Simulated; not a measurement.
# How long does HSE06 take for Ni2H?

The system is a crystal of composition Ni2H. A run at the HSE06 level (3 atoms, 6×6×3 k mesh) took 8.8 s, on 4 threads of an Arm Neoverse V1. Every run below took under five minutes.

Starting cell: 3 atoms, space group P-3m1, edges of 2.643, 2.643 and 4.308 Å, angles of 90°, 90° and 120°, 8.69 Å³ per atom. Relaxations of cell and atoms, run with an electronic-structure code.
- PBE (plane waves to 420 eV with PAW; 18×18×10 mesh; no spin polarisation): 50 s on 1 thread of an Arm Neoverse V2; relaxed volume 7.93 Å³/atom, no gap
- r²SCAN (plane waves to 500 eV with PAW; 12×12×6 mesh; spin-polarised; also populations): 3.5 min on 1 thread of an Arm Neoverse V1; relaxed volume 7.66 Å³/atom, no gap, net moment 0.63 μB

No cost ratio is given, since the runs differ in hardware and settings.

Cell: 3 atoms, space group P-3m1, edges of 2.643, 2.643 and 4.308 Å, angles of 90°, 90° and 120°, 8.69 Å³ per atom. Single points with forces, stress and fields on a grid, run with an electronic-structure code. Settings: plane waves to 420 eV with PAW.
- PBEsol (12×12×6 mesh; spin-polarised): 15 s on 2 threads of an Arm Neoverse V1; no gap, pressure −17.1 GPa, largest force 1.070 eV/Å, net moment 0.52 μB
- HSE06 (6×6×3 mesh; no spin polarisation): 8.8 s on 4 threads of an Arm Neoverse V1; no gap, pressure −15.7 GPa, largest force 0.939 eV/Å

No ratio is drawn from the two times, since the runs differ in hardware and settings. The forces show that the atoms are well away from equilibrium.

The HSE06 run was launched with `dft run input.yaml --threads 4 --pin off --max-ram 10240MiB --backend cpu --events-out ev --progress --plain --runs-dir out`.

Times are wall-clock times, each measured once on a shared host, where other jobs can slow it. The times of the program are those of a development build of December 2026. With spin, its times can include a search for a lower state. The 6×6×3 mesh is coarse, and a denser one would cost more. Some runs may not have reached the lowest state. Results belong to these settings; their convergence is not shown here.
